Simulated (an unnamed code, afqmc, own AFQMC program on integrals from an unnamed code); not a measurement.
C2H7AlFNS: results and run times by method

C2H7AlFNS has 13 atoms, and is taken here as neutral and with spin multiplicity 1. A run at the CCSD(T)/def2-TZVPP level (306 basis functions) finished in 7.5 s in the unnamed code, on one NVIDIA H100 GPU and 1 thread of an AMD EPYC 7R13 (Zen 3).

Neighbour distances include: Al–S 2.18 Å, Al–F 1.67 Å, Al–N 1.77 Å, C–N 1.44 Å. Single points, run with the unnamed code. Each run used one NVIDIA H100 GPU and 1 thread of an AMD EPYC 7R13 (Zen 3).

Method   Basis                       Energy (hartree)  Correlation energy (hartree)  Wall time  Notes
PBE      def2-TZVP (240 functions)   −875.32354        –                             4.2 s      unrestricted
r²SCAN   def2-TZVP (240 functions)   −875.73510        –                             5.5 s      unrestricted
HF       def2-SVP (127 functions)    −872.91818        –                             3.1 s      unrestricted
B3LYP    def2-TZVP (240 functions)   −875.95549        –                             6.0 s      unrestricted
PBE0     def2-TZVP (240 functions)   −875.39679        –                             7.0 s      unrestricted
ωB97M-V  def2-TZVP (240 functions)   −875.78007        –                             10 s       unrestricted
B2PLYP   def2-TZVP (240 functions)   −875.49028        –                             6.0 s      14 frozen orbitals; unrestricted
MP2      def2-QZVPP (578 functions)  −874.59837        −1.14809                      6.5 s      14 frozen orbitals
CCSD(T)  def2-TZVPP (306 functions)  −874.57654        −1.15614                      7.5 s      14 frozen orbitals

No ratio to PBE/def2-TZVP is drawn for the higher levels, because of different settings or searches for a lower state.

The geometry is the same as above. Single point, run with afqmc (an in-house AFQMC program). Settings: def2-SVP (127 functions); 36 correlated electrons; integrals made beforehand. AFQMC/CISD (phaseless, with the CISD trial state; statistical error 0.52 millihartree) on one NVIDIA H100 GPU and 2 threads of an AMD EPYC 7R13 (Zen 3). Result: energy −873.83419 hartree.

The CCSD(T)/def2-TZVPP run was launched with:
    dft run in.yaml --threads 1 --pin off --events-out ev --progress --plain --max-ram 16896MiB --backend cuda --devices 0, --max-vram 18GiB

Each time is the wall time of a single run on a host shared with other jobs, which makes it rough. Other jobs may have used the GPU too. The times of the unnamed code are those of a development build of December 2026. Unless noted, its times include a search for a lower state from other starts. The results hold for the settings shown, and need not be converged.
